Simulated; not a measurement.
# GeSiPH6: results and run times by method

GeSiPH6 (SMILES [SiH2+][GeH2][PH2]) has 9 atoms, and is taken here with a charge of +1 and with spin multiplicity 1. A run at the r²SCAN-D4/def2-SVP level (98 basis functions) finished in 1.9 s, on 2 threads of an Arm Neoverse V1. Every run below took under ten seconds.

Neighbour distances include: Ge–P 2.32 Å, Ge–Si 2.40 Å, Ge–H 1.52 Å, P–H 1.40 Å. Single points, computed with an electronic-structure code. Each run used 2 threads of an Arm Neoverse V1.
- r²SCAN-D4 (def2-SVP, 98 functions; no search from other starts): 1.9 s; energy −2710.60554 hartree
- HF (STO-3G, 42 functions): 0.18 s; energy −2677.59262 hartree

No ratio is drawn from the two times, since the runs differ in settings.

The r²SCAN-D4/def2-SVP run was launched with `dft run input.yaml --threads 2 --pin off --max-ram 4350MiB --events-out events.jsonl --progress --plain --runs-dir runs`.

Times are wall-clock times, each measured once on a host shared with other jobs, which makes it rough. The times of the program are those of a development build of December 2026. Unless noted, its times include a search for a lower state from other starts. Results belong to these settings; their convergence is not shown here.
